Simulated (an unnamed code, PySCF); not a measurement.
# The cost of calculations on CH5InS

CH5InS has 8 atoms, and is taken here as neutral and with spin multiplicity 1. A run at the CCSD(T)/def2-TZVPP level (193 basis functions) finished in 13 s in the unnamed code, on 4 threads of an AMD EPYC 9R45 (Zen 5).

Neighbour distances include: In–S 2.75 Å, In–C 2.15 Å, In–H 1.77 Å, S–H 1.34 Å. The geometry comes from a search for a transition state. Single points, run with the unnamed code. Settings: core potential. Each one ran with 4 threads of an AMD EPYC 9R45 (Zen 5).

| Method | Basis | Energy (hartree) | Correlation energy (hartree) | HOMO–LUMO gap (eV) | Wall time | Notes |
| --- | --- | --- | --- | --- | --- | --- |
| LDA | def2-TZVPP (193 functions) | −627.33861 | – | – | 0.40 s |  |
| PBE-D4 | def2-TZVPP (193 functions) | −629.20415 | – | – | 0.55 s |  |
| B97M-V | def2-TZVPP (193 functions) | −629.32380 | – | – | 1.9 s |  |
| r²SCAN-D4 | def2-TZVPP (193 functions) | −629.44372 | – | – | 0.85 s |  |
| B3LYP-D4 | def2-TZVPP (193 functions) | −629.52436 | – | – | 0.65 s |  |
| PBE0-D4 | def2-TZVPP (193 functions) | −629.23398 | – | 3.78 | 0.70 s |  |
| ωB97M-V | def2-TZVPP (193 functions) | −629.30297 | – | – | 1.9 s |  |
| PBE-QIDH | def2-TZVPP (193 functions) | −628.92654 | – | – | 1.6 s | 10 frozen orbitals |
| MP2 | def2-QZVPP (359 functions) | −628.38080 | −0.89593 | – | 3.8 s | 10 frozen orbitals |
| RPA@PBE | def2-TZVPP (193 functions) | −628.50116 | −1.07724 | – | 1.6 s | 10 frozen orbitals |
| CCSD(T) | def2-TZVPP (193 functions) | −628.20440 | −0.73471 | – | 13 s | 10 frozen orbitals |

With matching settings and hardware, PBE-QIDH/def2-TZVPP took about 0.86 times as long as B97M-V/def2-TZVPP, RPA@PBE/def2-TZVPP about 0.84 times and CCSD(T)/def2-TZVPP about 7.0 times. A ratio under one can come from fewer iterations or a quieter host. No ratio to B97M-V/def2-TZVPP is drawn for B3LYP-D4/def2-TZVPP, PBE0-D4/def2-TZVPP or MP2/def2-QZVPP, because of different settings or a very short run.

Another geometry was used too. Neighbour distances include: In–S 2.40 Å, In–C 2.14 Å, In–H 1.72 Å, S–H 1.34 Å. Single points, computed with PySCF 2.14.0. Settings: core potential. Each one ran with 1 thread of an Intel Xeon at 2.7 GHz.

| Method | Basis | Energy (hartree) | Correlation energy (hartree) | HOMO–LUMO gap (eV) | Dipole (D) | Notes |
| --- | --- | --- | --- | --- | --- | --- |
| HF | def2-SVP (83 functions) | −627.37759 | – | 11.11 | 2.64 | also forces |
| PBE0 | def2-SVP (83 functions) | −629.10432 | – | 5.88 | 2.43 | also forces |
| MP2 | def2-SVPD (119 functions) | −627.78422 | −0.39754 | – | – | 10 frozen orbitals; also forces |
| CCSD(T) | def2-SVP (83 functions) | −627.80485 | −0.42726 | – | – | 10 frozen orbitals |

The CCSD(T)/def2-TZVPP run was launched with `dft run in.yaml --threads 4 --pin off --events-out ev --progress --plain --max-ram 9574MiB`.

Times are wall-clock times, each measured once on a shared host, where other jobs can slow it. The times of the unnamed code are those of a development build of December 2026. Unless noted, its times include a search for a lower state from other starts. Results belong to these settings; their convergence is not shown here.
